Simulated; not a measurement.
# Timings for PHTeO: r²SCAN, CCSD(T) and more

PHTeO (SMILES O=P[TeH]) has 4 atoms, and is taken here as neutral and with spin multiplicity 1. A run at the CCSD(T)/def2-TZVPP level (137 basis functions) finished in 49 s, on 1 thread of an Arm Neoverse V1. Every run below took under a minute.

Neighbour distances: P–Te 2.48 Å, P–O 1.46 Å, Te–H 1.64 Å. Single points, computed with an electronic-structure code. Hardware for each run: 1 thread of an Arm Neoverse V1.

| Method | Basis | Energy (hartree) | Wall time | Notes |
| --- | --- | --- | --- | --- |
| r²SCAN-D4 | def2-SVP (63 functions) | −685.07061 | 1.7 s | no search from other starts; core potential |
| HF | STO-3G (42 functions) | −6958.42255 | 0.40 s |  |

No ratio is drawn from the two times, since the runs differ in settings.

Another geometry was used too. Neighbour distances: P–Te 2.56 Å, P–O 1.51 Å, Te–H 1.68 Å. Single point, run with an electronic-structure code. Settings: def2-TZVPP (137 functions); core potential. CCSD(T) (10 frozen orbitals) took 49 s on 1 thread of an Arm Neoverse V1. Result: energy −684.09405 hartree, correlation energy −0.86543 hartree.

The CCSD(T)/def2-TZVPP run was launched with `dft run input.yaml --threads 1 --pin off --max-ram 2610MiB --events-out events.jsonl --progress --plain --runs-dir runs`.

Times are wall-clock times, each measured once on a shared host, where other jobs can slow it. The program was a development build of December 2026, and later builds may differ in speed. Unless noted, its times include a search for a lower state from other starts. Results belong to these settings; their convergence is not shown here.
